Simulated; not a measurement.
# The cost of calculations on Ga12P10Br6

Ga12P10Br6 has 28 atoms, and is taken here with a charge of −1 and with spin multiplicity 2. A run at the PBE0-D4/def2-TZVP level (1234 basis functions) needed 40 s, on one NVIDIA H100 GPU and 11 threads of an AMD EPYC 7R13 (Zen 3). Every run below took under a minute.

Neighbour distances: Ga–Br 2.32 to 2.74 Å, Ga–Ga 2.79 to 3.03 Å, Ga–P 2.21 to 2.49 Å. Single points, run with an electronic-structure code. Settings: def2-TZVP (1234 functions); unrestricted; no search from other starts; density fitting. Hardware for each run: one NVIDIA H100 GPU and 11 threads of an AMD EPYC 7R13 (Zen 3).
- PBE-D4 (started from an earlier run): 18 s; energy −41950.83392 hartree
- PBE0-D4: 40 s; energy −41952.08501 hartree
- r²SCAN0-D4 (started from an earlier run): 51 s; energy −41957.26627 hartree

No ratio to PBE-D4 is drawn for PBE0-D4 or r²SCAN0-D4, because of different settings or a start from an earlier run.

The PBE0-D4 run was launched with `dft run in.yaml --threads 11 --pin off --events-out ev --progress --plain --max-ram 174080MiB --backend cuda --devices 0, --max-vram 75GiB`.

Each time is the wall time of a single run on a host shared with other jobs, which makes it rough. The times of the program are those of a development build of December 2026. Results belong to these settings; their convergence is not shown here.
